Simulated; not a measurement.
# AlPH3F: results and run times by method

AlPH3F has 6 atoms, and is taken here with a charge of +1 and with spin multiplicity 2. A run at the CCSD(T)/def2-TZVPP level (157 basis functions) finished in 36 s, on 2 threads of an Intel Xeon at 2.6 GHz. Every run below took under a minute.

Neighbour distances: Al–P 2.31 Å, Al–F 1.65 Å, P–H 1.42 Å, Al–H 1.58 Å. Single points, computed with an electronic-structure code. Settings: unrestricted. Each one ran with 2 threads of an Intel Xeon at 2.6 GHz.

| Method | Basis | Energy (hartree) | Correlation energy (hartree) | Wall time | Notes |
| --- | --- | --- | --- | --- | --- |
| PBE-D4 | def2-TZVPP (157 functions) | −684.82335 | – | 2.3 s |  |
| r²SCAN-D4 | def2-TZVPP (157 functions) | −685.12013 | – | 4.4 s |  |
| B3LYP-D4 | def2-TZVPP (157 functions) | −685.26304 | – | 2.9 s |  |
| PBE0-D4 | def2-TZVPP (157 functions) | −684.87117 | – | 2.7 s |  |
| ωB97M-V | def2-TZVPP (157 functions) | −685.13737 | – | 9.0 s |  |
| B2PLYP | def2-TZVPP (157 functions) | −684.91693 | – | 6.5 s | 11 frozen orbitals |
| MP2 | def2-QZVPP (287 functions) | −684.17538 | −0.49111 | 14 s | 11 frozen orbitals |
| CCSD(T) | def2-TZVPP (157 functions) | −684.16252 | −0.50085 | 36 s | 11 frozen orbitals |

No ratio to PBE-D4/def2-TZVPP is drawn for the higher levels, because of different settings or searches for a lower state.

The CCSD(T)/def2-TZVPP run was launched with `dft run in.yaml --threads 2 --pin off --events-out ev --progress --plain --max-ram 4352MiB`.

Each time is the wall time of a single run on a host shared with other jobs, which makes it rough. The times of the program are those of a development build of December 2026. Unless noted, its times include a search for a lower state from other starts. The results hold for the settings shown, and need not be converged.
